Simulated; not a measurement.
# The cost of calculations on Hg3Sb

The system is a crystal of composition Hg3Sb. A run at the r²SCAN level (4 atoms, 12×12×12 k mesh) finished in 2.5 min, on 1 thread of an Intel Xeon Platinum 8175M (Skylake). Every run below took under five minutes.

Cell: 4 atoms, space group Im-3m, edges of 5.294 Å, angles of 109.5°, 28.55 Å³ per atom. Single points with forces and stress, run with an electronic-structure code. Settings: no spin polarisation.
- LDA (plane waves to 420 eV with PAW; 12×12×12 mesh; also bands on a path, DOS, Bader charges, populations and fields on a grid): 74 s on 1 thread of an Arm Neoverse V1; no gap, pressure −5.3 GPa
- PBE (plane waves to 420 eV with PAW; 4×4×4 mesh): 2.4 s on 1 thread of an Intel Xeon Platinum 8175M (Skylake); no gap, pressure 0.7 GPa
- r²SCAN (plane waves to 500 eV with PAW; 12×12×12 mesh; also bands on a path, DOS, Bader charges and populations): 2.5 min on 1 thread of an Intel Xeon Platinum 8175M (Skylake); no gap, pressure −1.7 GPa

No ratio to PBE is drawn for r²SCAN, since the runs differ in settings.

The r²SCAN run was launched with `dft run input.yaml --threads 1 --pin off --max-ram 3072MiB --backend cpu --events-out ev --progress --plain --runs-dir out`.

Times are wall-clock times, each measured once on a host shared with other jobs, which makes it rough. The times of the program are those of a development build of December 2026. The results hold for the settings shown, and need not be converged.
